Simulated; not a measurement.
# C2H8GaNOS: results and run times by method

C2H8GaNOS (SMILES C[N](C)[Ga]([OH])[SH]) has 14 atoms, and is taken here as neutral and with spin multiplicity 1. A run at the CCSD(T)/def2-TZVPP level (326 basis functions) needed 6.0 s, on one NVIDIA H100 GPU and 2 threads of an AMD EPYC 7R13 (Zen 3).

Neighbour distances include: Ga–S 2.19 Å, Ga–O 1.79 Å, Ga–N 1.81 Å, C–N 1.44 Å. Single points, computed with an electronic-structure code. Each one ran with one NVIDIA H100 GPU and 2 threads of an AMD EPYC 7R13 (Zen 3).

| Method | Basis | Energy (hartree) | Correlation energy (hartree) | HOMO–LUMO gap (eV) | Dipole (D) | Wall time | Notes |
| --- | --- | --- | --- | --- | --- | --- | --- |
| PBE-D4 | def2-TZVPP (326 functions) | −2533.51612 | – | 3.87 | 2.20 | 1.9 s | also forces |
| r²SCAN-D4 | def2-TZVPP (326 functions) | −2534.07723 | – | 4.44 | 2.27 | 2.1 s | also forces |
| B3LYP-D4 | def2-TZVPP (326 functions) | −2534.32035 | – | 5.55 | 2.25 | 2.0 s | also forces |
| PBE0-D4 | def2-TZVPP (326 functions) | −2533.60330 | – | 6.08 | – | 1.7 s |  |
| ωB97X-V | def2-TZVPP (326 functions) | −2533.92620 | – | 10.47 | – | 2.4 s |  |
| B2PLYP | def2-TZVPP (326 functions) | −2533.57007 | – | – | – | 2.3 s | 18 frozen orbitals |
| MP2 | def2-QZVPP (627 functions) | −2532.25559 | −1.53087 | – | – | 6.0 s | 18 frozen orbitals |
| CCSD(T) | def2-TZVPP (326 functions) | −2531.96517 | −1.30221 | – | – | 6.0 s | 18 frozen orbitals |

No ratio to PBE-D4/def2-TZVPP is drawn for the higher levels, because of different settings or a GPU on a shared host.

The CCSD(T)/def2-TZVPP run was launched with `dft run in.yaml --threads 2 --pin off --events-out ev --progress --plain --max-ram 22528MiB --backend cuda --devices 0, --max-vram 18GiB`.

Times are wall-clock times, each measured once on a shared host, where other jobs can slow it. Other jobs may have used the GPU too. The program was a development build of December 2026, and later builds may differ in speed. Unless noted, its times include a search for a lower state from other starts. The results hold for the settings shown, and need not be converged.
